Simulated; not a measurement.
# How long does PBE0 take for C3H3BrN2O?

C3H3BrN2O (SMILES Oc1cn[nH]c1Br) has 10 atoms, and is taken here as neutral and with spin multiplicity 3, which need not be its ground state. A run at the PBE0/def2-SVPD level (188 basis functions) took 67 s, on 2 threads of an Arm Neoverse V1. Every run below took under five minutes.

Neighbour distances include: C–Br 1.88 Å, C–O 1.35 Å, N–N 1.33 Å, C–N 1.33 to 1.37 Å. Single point, computed with an electronic-structure code. Settings: def2-SVPD (188 functions); unrestricted. PBE0 took 67 s on 2 threads of an Arm Neoverse V1. Result: energy −2873.68155 hartree.

Another geometry was used too. Neighbour distances include: C–Br 1.88 Å, C–O 1.35 Å, N–N 1.32 Å, C–N 1.32 to 1.36 Å. Single point, computed with an electronic-structure code. Settings: def2-SVP (131 functions); unrestricted; no search from other starts. r²SCAN-D4 took 11 s on 2 threads of an Arm Neoverse V1. Result: energy −2874.11435 hartree.

The PBE0/def2-SVPD run was launched with `dft run input.yaml --threads 2 --pin off --max-ram 5220MiB --events-out events.jsonl --progress --plain --runs-dir runs`.

Times are wall-clock times, each measured once on a host shared with other jobs, which makes it rough. The times of the program are those of a development build of December 2026. Unless noted, its times include a search for a lower state from other starts. Results belong to these settings; their convergence is not shown here.
